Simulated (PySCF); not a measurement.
# C3H5B: results and run times by method

C3H5B (SMILES BC1=CC1) has 9 atoms, and is taken here as neutral and with spin multiplicity 1. An NMR calculation at the B3LYP/pcSseg-2 level (214 basis functions) took 14 s in PySCF, on 1 thread of an Arm Neoverse V2.

Neighbour distances: C–C 1.31 to 1.55 Å, B–C 1.51 Å, C–H 1.09 to 1.10 Å, B–H 1.21 Å. NMR calculations, computed with PySCF 2.14.0 (with in-house routines). Settings: pcSseg-2 (214 functions); density fitting. Each one ran with 1 thread of an Arm Neoverse V2.

| Method | Mean C shielding (ppm) | Mean H shielding (ppm) | HOMO–LUMO gap (eV) | Wall time |
| --- | --- | --- | --- | --- |
| BLYP | 75.2 | 26.02 | 3.35 | 20 s |
| PBE | 78.9 | 25.71 | 3.33 | 18 s |
| B3LYP | 80.2 | 26.09 | 4.95 | 14 s |
| PBE0 | 85.1 | 25.88 | 5.36 | 14 s |
| mPW1PW91 | 84.5 | 25.96 | 5.38 | 14 s |

With matching settings and hardware, PBE0 took about 0.76 times as long as PBE. A ratio under one can come from fewer iterations or a quieter host.

Times are wall-clock times, each measured once on a host shared with other jobs, which makes it rough. The results hold for the settings shown, and need not be converged.
